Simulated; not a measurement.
CH5GeS at 2 levels of theory: results, times and hardware

CH5GeS (SMILES S[CH2][GeH2]) has 8 atoms, and is taken here as neutral and with spin multiplicity 2. A run at the r²SCAN-D4/def2-SVP level (89 basis functions) took 2.4 s, on 2 threads of an Arm Neoverse V2. Every run below took under ten seconds.

Neighbour distances include: Ge–C 2.05 Å, C–S 1.79 Å, Ge–H 1.56 to 1.58 Å, S–H 1.33 Å. Single points, run with an electronic-structure code. Settings: unrestricted. Hardware for each run: 2 threads of an Arm Neoverse V2.

Method     Basis                    Energy (hartree)  Wall time  Notes
r²SCAN-D4  def2-SVP (89 functions)  −2515.77693       2.4 s      no search from other starts
HF         STO-3G (37 functions)    −2485.17371       0.20 s

No ratio is drawn from the two times, since the runs differ in settings.

The r²SCAN-D4/def2-SVP run was launched with:
    dft run input.yaml --threads 2 --pin off --max-ram 4350MiB --events-out events.jsonl --progress --plain --runs-dir runs

Times are wall-clock times, each measured once on a shared host, where other jobs can slow it. The program was a development build of December 2026, and later builds may differ in speed. Unless noted, its times include a search for a lower state from other starts. The results hold for the settings shown, and need not be converged.
